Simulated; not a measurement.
The cost of calculations on C4H13BS

C4H13BS (SMILES [BH3-][SH+]CC(C)C) has 19 atoms, and is taken here as neutral and with spin multiplicity 1. A run at the r²SCAN-D4/def2-SVP level (153 basis functions) took 4.8 s, on 2 threads of an Arm Neoverse V1. Every run below took under ten seconds.

Neighbour distances include: C–S 1.83 Å, B–S 2.00 Å, C–C 1.53 Å, S–H 1.34 Å. Single points, computed with an electronic-structure code. Each one ran with 2 threads of an Arm Neoverse V1.

Method     Basis                     Energy (hartree)  HOMO–LUMO gap (eV)  Wall time  Notes
r²SCAN-D4  def2-SVP (153 functions)  −582.86460        6.40                4.8 s      no search from other starts
HF         STO-3G (47 functions)     −574.75339        –                   0.32 s

No ratio is drawn from the two times, since the runs differ in settings.

The r²SCAN-D4/def2-SVP run was launched with:
    dft run input.yaml --threads 2 --pin off --max-ram 6090MiB --events-out events.jsonl --progress --plain --runs-dir runs

Each time is the wall time of a single run on a shared host, where other jobs can slow it. The program was a development build of December 2026, and later builds may differ in speed. Unless noted, its times include a search for a lower state from other starts. The results hold for the settings shown, and need not be converged.
